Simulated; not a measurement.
# What HF and r²SCAN cost for C5H7ClSi

C5H7ClSi (SMILES CC1=CC=C(Cl)[SiH2]1) has 14 atoms, and is taken here as neutral and with spin multiplicity 1. A run at the r²SCAN-D4/def2-SVP level (141 basis functions) took 3.3 s, on 2 threads of an Intel Xeon Platinum 8259CL (Cascade Lake). Every run below took under ten seconds.

Neighbour distances include: C–Cl 1.72 Å, Si–C 1.89 to 1.90 Å, C–C 1.34 to 1.49 Å, Si–H 1.46 Å. Single points, computed with an electronic-structure code. Each one ran with 2 threads of an Intel Xeon Platinum 8259CL (Cascade Lake).

| Method | Basis | Energy (hartree) | HOMO–LUMO gap (eV) | Wall time | Notes |
| --- | --- | --- | --- | --- | --- |
| r²SCAN-D4 | def2-SVP (141 functions) | −943.84864 | 3.12 | 3.3 s | no search from other starts |
| HF | STO-3G (50 functions) | −931.25087 | – | 0.48 s |  |

No cost ratio is given, since the runs differ in settings.

The r²SCAN-D4/def2-SVP run was launched with `dft run input.yaml --threads 2 --pin off --max-ram 5220MiB --events-out events.jsonl --progress --plain --runs-dir runs`.

Each time is the wall time of a single run on a shared host, where other jobs can slow it. The program was a development build of December 2026, and later builds may differ in speed. Unless noted, its times include a search for a lower state from other starts. The results hold for the settings shown, and need not be converged.
